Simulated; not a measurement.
# GeH4OF: results and run times by method

GeH4OF has 7 atoms, and is taken here as neutral and with spin multiplicity 2. A geometry optimisation at the B3LYP-D4/def2-SVP level (80 basis functions) took 18 s, on 2 threads of an Arm Neoverse V1.

Neighbour distances at the start: Ge–F 1.72 Å, Ge–O 1.77 Å, Ge–H 1.54 Å, O–H 0.97 Å. No bond of normal length joins GeH3OF and H, which come within 2.13 Å. Geometry optimisation, computed with an electronic-structure code. Settings: def2-SVP (80 functions); unrestricted. B3LYP-D4 took 18 s on 2 threads of an Arm Neoverse V1. Result: energy −2254.07469 hartree, dipole 1.97 D.

Neighbour distances at the start: Ge–F 1.76 Å, Ge–O 1.79 Å, Ge–H 1.55 Å, O–H 0.98 Å. No bond of normal length joins GeH3OF and H, which come within 1.86 Å. Geometry optimisation, run with an electronic-structure code. Settings: def2-SVP (80 functions); unrestricted. PBE-D4 took 17 s on 2 threads of an Arm Neoverse V1. Result: energy −2253.52947 hartree, dipole 1.79 D.

The B3LYP-D4 run was launched with `dft run input.yaml --threads 2 --pin off --max-ram 3072MiB --backend cpu --events-out ev --progress --plain --runs-dir out`.

Times are wall-clock times, each measured once on a shared host, where other jobs can slow it. The times of the program are those of a development build of December 2026. Unless noted, its times include a search for a lower state from other starts. The results hold for the settings shown, and need not be converged.
